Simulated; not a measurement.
How long does CCSD(T) take for C2H6FMoNO?

C2H6FMoNO (SMILES C[N]=[Mo]([CH3])(=[O])[F]) has 12 atoms, and is taken here as neutral and with spin multiplicity 3, which need not be its ground state. A run at the CCSD(T)/def2-SVP level (131 basis functions) needed 5.8 min, on 2 threads of an Arm Neoverse V1. Every run below took under ten minutes.

Neighbour distances include: Mo–F 1.88 Å, Mo–O 1.66 Å, Mo–N 1.93 Å, Mo–C 2.10 Å. Single points, computed with an electronic-structure code. Settings: unrestricted; core potential. Each one ran with 2 threads of an Arm Neoverse V1.

Method   Basis                       Energy (hartree)  Correlation energy (hartree)  Wall time  Notes
MP2      def2-TZVPP (295 functions)  −377.22244        −1.56664                      74 s       5 frozen orbitals
CCSD(T)  def2-SVP (131 functions)    −376.49500        −1.24701                      5.8 min    5 frozen orbitals

No ratio is drawn from the two times, since the runs differ in settings.

Another geometry was used too. Neighbour distances include: Mo–F 1.86 Å, Mo–O 1.68 Å, Mo–N 1.72 Å, Mo–C 2.10 Å. Single point, run with an electronic-structure code. Settings: def2-TZVP (231 functions); unrestricted; density fitting; core potential. LC-ωPBE took 16 s on 4 threads of an Arm Neoverse V2. Result: energy −377.79453 hartree.

The CCSD(T)/def2-SVP run was launched with:
    dft run input.yaml --threads 2 --pin off --max-ram 6090MiB --events-out events.jsonl --progress --plain --runs-dir runs

Each time is the wall time of a single run on a shared host, where other jobs can slow it. The times of the program are those of a development build of December 2026. Unless noted, its times include a search for a lower state from other starts. The results hold for the settings shown, and need not be converged.
